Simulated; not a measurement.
Timings for C4H10CaO: MP2 and CCSD(T)

C4H10CaO (SMILES CC(C)(C)[O][CaH]) has 16 atoms, and is taken here as neutral and with spin multiplicity 1. A run at the CCSD(T)/def2-SVP level (144 basis functions) took 2.5 min, on 2 threads of an AMD EPYC (Zen 3). Every run below took under five minutes.

Neighbour distances include: Ca–O 2.01 Å, C–O 1.41 Å, C–C 1.54 Å, Ca–H 2.06 Å. Single points, computed with an electronic-structure code. Each run used 2 threads of an AMD EPYC (Zen 3).

Method   Basis                       Energy (hartree)  Correlation energy (hartree)  Wall time  Notes
MP2      def2-TZVPP (331 functions)  −910.19560        −1.16612                      64 s       10 frozen orbitals
CCSD(T)  def2-SVP (144 functions)    −909.68463        −0.99664                      2.5 min    10 frozen orbitals

No ratio is drawn from the two times, since the runs differ in settings.

The CCSD(T)/def2-SVP run was launched with:
    dft run input.yaml --threads 2 --pin off --max-ram 4350MiB --events-out events.jsonl --progress --plain --runs-dir runs

Each time is the wall time of a single run on a shared host, where other jobs can slow it. The times of the program are those of a development build of December 2026. Unless noted, its times include a search for a lower state from other starts. Results belong to these settings; their convergence is not shown here.
